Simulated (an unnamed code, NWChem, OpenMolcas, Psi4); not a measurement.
# The cost of calculations on C2H3BFN

C2H3BFN (SMILES FB1C=NC1) has 8 atoms, and is taken here as neutral and with spin multiplicity 1. A run at the CCSD(T)/def2-TZVPP level (197 basis functions) finished in 97 s in the unnamed code, on 2 threads of an Arm Neoverse V1.

Neighbour distances: B–F 1.31 Å, C–N 1.29 to 1.51 Å, B–C 1.55 to 1.58 Å, C–H 1.09 Å. Single points, run with the unnamed code. Each one ran with 2 threads of an Arm Neoverse V1.

| Method | Basis | Energy (hartree) | Correlation energy (hartree) | HOMO–LUMO gap (eV) | Dipole (D) | Wall time | Notes |
| --- | --- | --- | --- | --- | --- | --- | --- |
| LDA | def2-TZVPP (197 functions) | −255.48538 | – | 3.17 | – | 1.3 s |  |
| BLYP-D4 | def2-TZVPP (197 functions) | −257.50741 | – | 3.35 | – | 2.4 s |  |
| B97M-V | def2-TZVPP (197 functions) | −257.53001 | – | 4.02 | – | 10 s |  |
| r²SCAN-D4 | def2-TZVPP (197 functions) | −257.42443 | – | 3.78 | 0.71 | 6.0 s | also forces |
| CAM-B3LYP-D4 | def2-TZVPP (197 functions) | −257.45738 | – | 8.49 | – | 4.6 s |  |
| HSE06-D4 | def2-TZVPP (197 functions) | −257.26308 | – | 5.06 | – | 3.6 s |  |
| PBE0-D4 | def2-TZVPP (197 functions) | −257.27612 | – | 5.86 | – | 3.6 s |  |
| PBE-QIDH | def2-TZVPP (197 functions) | −257.23292 | – | – | – | 6.0 s | 5 frozen orbitals |
| MP2 | def2-QZVPP (375 functions) | −257.08395 | −0.91756 | – | – | 26 s | 5 frozen orbitals |
| RPA@PBE | def2-TZVPP (197 functions) | −257.44694 | −1.34483 | – | – | 5.5 s | 5 frozen orbitals |
| CCSD(T) | def2-TZVPP (197 functions) | −257.06686 | −0.91182 | – | – | 97 s | 5 frozen orbitals |

On like hardware and at like settings, PBE-QIDH/def2-TZVPP took about 4.6 times as long as LDA/def2-TZVPP, RPA@PBE/def2-TZVPP about 4.2 times and CCSD(T)/def2-TZVPP about 74 times. No ratio to LDA/def2-TZVPP is drawn for r²SCAN-D4/def2-TZVPP or MP2/def2-QZVPP, since the runs differ in settings.

Neighbour distances: B–F 1.31 Å, C–N 1.29 to 1.51 Å, B–C 1.55 to 1.58 Å, C–H 1.09 Å. Single points, computed with Psi4 1.11. Settings: def2-SVP (85 functions).

| Method | Energy (hartree) | Correlation energy (hartree) | HOMO–LUMO gap (eV) | Dipole (D) | Hardware | Notes |
| --- | --- | --- | --- | --- | --- | --- |
| PBE | −256.96386 | – | 3.23 | 0.63 | 1 thread, Intel Xeon Platinum 8375C (Ice Lake) | also forces |
| r²SCAN | −257.12031 | – | 3.72 | 0.72 | 1 thread, Intel Xeon Platinum 8259CL (Cascade Lake) | also forces |
| HF | −255.85037 | – | 13.56 | 0.98 | 1 thread, Intel Xeon Platinum 8259CL (Cascade Lake) |  |
| ωB97X-V | −257.18373 | – | 10.67 | 0.83 | 1 thread, Intel Xeon Platinum 8259CL (Cascade Lake) |  |
| DSD-PBEP86 | −256.75530 | – | – | – | 1 thread, Intel Xeon Platinum 8259CL (Cascade Lake) | 5 frozen orbitals; density fitting for correlation |
| MP2 | −256.53327 | −0.68290 | – | – | 1 thread, Intel Xeon Platinum 8259CL (Cascade Lake) | 5 frozen orbitals |
| MP3 | −256.55333 | −0.70296 | – | – | 1 thread, Intel Xeon Platinum 8259CL (Cascade Lake) | 5 frozen orbitals |
| CCSD(T) | −256.58744 | −0.73707 | – | – | 1 thread, Intel Xeon Platinum 8375C (Ice Lake) | 5 frozen orbitals |

MP2 gives 93 % of the correlation energy of CCSD(T).

The geometry is the same as just above. Single points, run with OpenMolcas 26.06. Settings: def2-SVP (85 functions). Each one ran with 1 thread of an AMD EPYC 7R43 (Zen 3).

| Method | Energy (hartree) | Correlation energy (hartree) | HOMO–LUMO gap (eV) | Dipole (D) | Notes |
| --- | --- | --- | --- | --- | --- |
| PBE | −256.96386 | – | 3.23 | 0.63 | also forces |
| r²SCAN | −257.12030 | – | 3.72 | 0.72 | also forces |
| HF | −255.85037 | – | 13.56 | 0.98 | also forces |
| B3LYP | −257.26403 | – | 5.34 | 0.72 | also forces |
| B2PLYP | −257.01842 | – | – | – | 5 frozen orbitals |
| MP2 | −256.53327 | −0.68290 | – | – | 5 frozen orbitals |
| CCSD(T) | −256.58744 | −0.73707 | – | – | 5 frozen orbitals |

MP2 gives 93 % of the correlation energy of CCSD(T).

The geometry is the same as just above. Single points, run with NWChem 7.3.0. Settings: def2-SVP (85 functions). Each run used 1 thread of an AMD EPYC 9R45 (Zen 5).

| Method | Energy (hartree) | Correlation energy (hartree) | HOMO–LUMO gap (eV) | Dipole (D) | Notes |
| --- | --- | --- | --- | --- | --- |
| PBE | −256.96386 | – | 3.23 | 0.63 | also forces |
| HF | −255.85037 | – | 13.56 | 0.98 | also forces |
| PBE0 | −256.97675 | – | 5.82 | 0.74 | also forces |
| MP2 | −256.53327 | −0.68290 | – | – | 5 frozen orbitals; also forces |
| CCSD(T) | −256.58744 | −0.73707 | – | – | 5 frozen orbitals |

On like hardware and at like settings, PBE0 took about as long as PBE. No ratio to PBE is drawn for MP2 or CCSD(T), since the runs differ in settings. MP2 gives 93 % of the correlation energy of CCSD(T).

The CCSD(T)/def2-TZVPP run was launched with `dft run in.yaml --threads 2 --pin off --events-out ev --progress --plain --max-ram 4352MiB`.

Each time is the wall time of a single run on a host shared with other jobs, which makes it rough. The times of the unnamed code are those of a development build of December 2026. Unless noted, its times include a search for a lower state from other starts. The results hold for the settings shown, and need not be converged.
